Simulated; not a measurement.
# The cost of calculations on TiH2OF4

TiH2OF4 has 8 atoms, and is taken here as neutral and with spin multiplicity 1. A geometry optimisation at the PBE0-D4/def2-mTZVP level (139 basis functions) needed 33 s, on 4 threads of an Intel Xeon Platinum 8259CL (Cascade Lake). Every run below took under a minute.

Neighbour distances at the start: Ti–F 1.75 Å, Ti–O 1.87 Å, F–H 0.93 Å, O–H 0.96 Å. No bond of normal length joins TiHOF3 and HF, which come within 2.21 Å. Geometry optimisation, run with an electronic-structure code. Settings: def2-mTZVP (139 functions). PBE0-D4 took 33 s on 4 threads of an Intel Xeon Platinum 8259CL (Cascade Lake). Result: energy −1325.08160 hartree, dipole 3.44 D.

Neighbour distances at the start: Ti–F 1.75 Å, Ti–O 1.88 Å, F–H 0.93 Å, O–H 0.98 Å. No bond of normal length joins TiHOF3 and HF, which come within 2.20 Å. Geometry optimisation, run with an electronic-structure code. Settings: def2-SVP (111 functions). revPBE-D4 took 15 s on 4 threads of an Arm Neoverse V2. Result: energy −1324.83653 hartree, dipole 3.10 D.

The PBE0-D4/def2-mTZVP run was launched with `dft run input.yaml --threads 4 --pin off --max-ram 5120MiB --backend cpu --events-out ev --progress --plain --runs-dir out`.

Times are wall-clock times, each measured once on a host shared with other jobs, which makes it rough. The times of the program are those of a development build of December 2026. Unless noted, its times include a search for a lower state from other starts. The results hold for the settings shown, and need not be converged.
